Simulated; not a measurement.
The cost of calculations on C10H14O6W

C10H14O6W has 31 atoms, and is taken here with a charge of −1 and with spin multiplicity 2. A run at the B2PLYP/def2-TZVP level (620 basis functions) needed 13 s, on one NVIDIA H100 GPU and 2 threads of an AMD EPYC 7R13 (Zen 3), building on an earlier run.

Neighbour distances: W–O 1.73 to 2.24 Å, C–O 1.27 to 1.30 Å, C–C 1.40 to 1.51 Å, C–H 1.10 to 1.11 Å. Single points, run with an electronic-structure code. Settings: def2-TZVP (620 functions); unrestricted; no search from other starts; density fitting; core potential. Each run used one NVIDIA H100 GPU and 2 threads of an AMD EPYC 7R13 (Zen 3).

Method   Energy (hartree)  Wall time  Notes
PBE-D4   −907.67515        6.0 s      started from an earlier run
PBE0-D4  −907.60551        11 s
B2PLYP   −907.75810        13 s       16 frozen orbitals; started from an earlier run

No ratio to PBE-D4 is drawn for PBE0-D4 or B2PLYP, because of different settings or a start from an earlier run. The highest filled level lies above zero in at least one run, where the extra charge is then held only by the finite basis.

The B2PLYP run was launched with:
    dft run in.yaml --threads 2 --pin off --events-out ev --progress --plain --max-ram 32768MiB --backend cuda --devices 0, --max-vram 18GiB

Each time is the wall time of a single run on a shared host, where other jobs can slow it. Other jobs may have used the GPU too. The times of the program are those of a development build of December 2026. Results belong to these settings; their convergence is not shown here.
